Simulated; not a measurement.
# How long does RPA@PBE take for Ta2Te6?

Ta2Te6 has 8 atoms, and is taken here as neutral and with spin multiplicity 1. A run at the RPA@PBE/def2-SVP level (220 basis functions) finished in 36 s, on 4 threads of an Arm Neoverse V1, building on an earlier run.

Neighbour distances: Ta–Ta 2.90 Å, Ta–Te 2.53 to 3.15 Å, Te–Te 2.81 Å. Single points, computed with an electronic-structure code. Settings: no search from other starts; core potential; started from an earlier run. Each one ran with 4 threads of an Arm Neoverse V1.
- PBE-D4 (def2-SVP, 220 functions): 10 s; energy −1722.54727 hartree, HOMO–LUMO gap 0.58 eV
- r²SCAN-D4 (def2-TZVP, 380 functions): 36 s; energy −1723.27026 hartree, HOMO–LUMO gap 0.81 eV
- PBE0-D4 (def2-SVP, 220 functions): 21 s; energy −1722.53144 hartree, HOMO–LUMO gap 1.89 eV
- MP2 (def2-SVP, 220 functions; 24 frozen orbitals): 21 s; energy −1716.39172 hartree, correlation energy −1.42792 hartree
- RPA@PBE (def2-SVP, 220 functions; 24 frozen orbitals): 36 s; energy −1716.78319 hartree, correlation energy −1.94692 hartree

No ratio to PBE-D4/def2-SVP is drawn for the higher levels, because of different settings or a start from an earlier run.

The RPA@PBE/def2-SVP run was launched with `dft run in.yaml --threads 4 --pin off --events-out ev --progress --plain --max-ram 6963MiB`.

Each time is the wall time of a single run on a shared host, where other jobs can slow it. The program was a development build of December 2026, and later builds may differ in speed. The results hold for the settings shown, and need not be converged.
